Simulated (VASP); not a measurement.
How long does r²SCAN take for H5O2Br?

The system is a periodic cell of composition H5O2Br. A run at the r²SCAN level (32 atoms, 6×2×4 k mesh) took 4.9 min in VASP, on one NVIDIA H100 GPU and 4 MPI ranks on an AMD EPYC 7R13 (Zen 3).

Cell: 32 atoms, space group P2_1/c, edges of 4.142, 12.360 and 6.958 Å, angles of 90°, 100.8° and 90°, 10.93 Å³ per atom. Single points with forces, stress and field gradients, computed with VASP 6.6.1. Settings: a 6×2×4 k mesh; no spin polarisation.

Method  Basis                   Gap (eV)  Pressure (GPa)  Largest force (eV/Å)  Wall time  Hardware
PBE     PAW (Br, H, O), 520 eV  4.48      2.3             0.439                 3.4 min    1 × NVIDIA H100 + 1 MPI rank, AMD EPYC 7R13 (Zen 3)
r²SCAN  PAW (Br, H, O), 580 eV  5.03      0.0             0.018                 4.9 min    1 × NVIDIA H100 + 4 MPI ranks, AMD EPYC 7R13 (Zen 3)

No cost ratio is given, since the runs differ in hardware and settings. The time of r²SCAN includes a first step with PBE, which took 2.4 min. A busy host probably lengthened the run of r²SCAN.

Each step of the r²SCAN run was launched with:
    mpirun -np 4 vasp_std > vasp.out

Each time is the wall time of a single run on a host shared with other jobs, which makes it rough. Other jobs may have used the GPU too. Gaps are read on the k mesh, which can miss the band edges. Results belong to these settings; their convergence is not shown here.
